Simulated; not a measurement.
# Timings for Zn2Al2S5: PBE and r²SCAN

The system is a crystal of composition Zn2Al2S5. A run at the r²SCAN level (18 atoms, 5×5×3 k mesh) finished in 4.0 min, on 1 thread of an Arm Neoverse V1. Every run below took under five minutes.

Cell: 18 atoms, space group P2_1, edges of 6.502, 6.145 and 9.880 Å, angles of 90°, 109.1° and 90°, 20.72 Å³ per atom. Single points with forces, stress, populations and field gradients, computed with an electronic-structure code. Settings: a 5×5×3 k mesh; no spin polarisation. Each one ran with 1 thread of an Arm Neoverse V1.
- PBE (plane waves to 420 eV with PAW): 1.9 min; gap 3.12 eV, pressure 2.1 GPa, largest force 0.178 eV/Å
- r²SCAN (plane waves to 500 eV with PAW): 4.0 min; gap 3.73 eV, pressure 0.1 GPa, largest force 0.044 eV/Å

No ratio is drawn from the two times, since the runs differ in settings.

The r²SCAN run was launched with `dft run input.yaml --threads 1 --pin off --max-ram 2560MiB --backend cpu --events-out ev --progress --plain --runs-dir out`.

Times are wall-clock times, each measured once on a shared host, where other jobs can slow it. The program was a development build of December 2026, and later builds may differ in speed. Gaps are read on the k mesh, which can miss the band edges. Results belong to these settings; their convergence is not shown here.
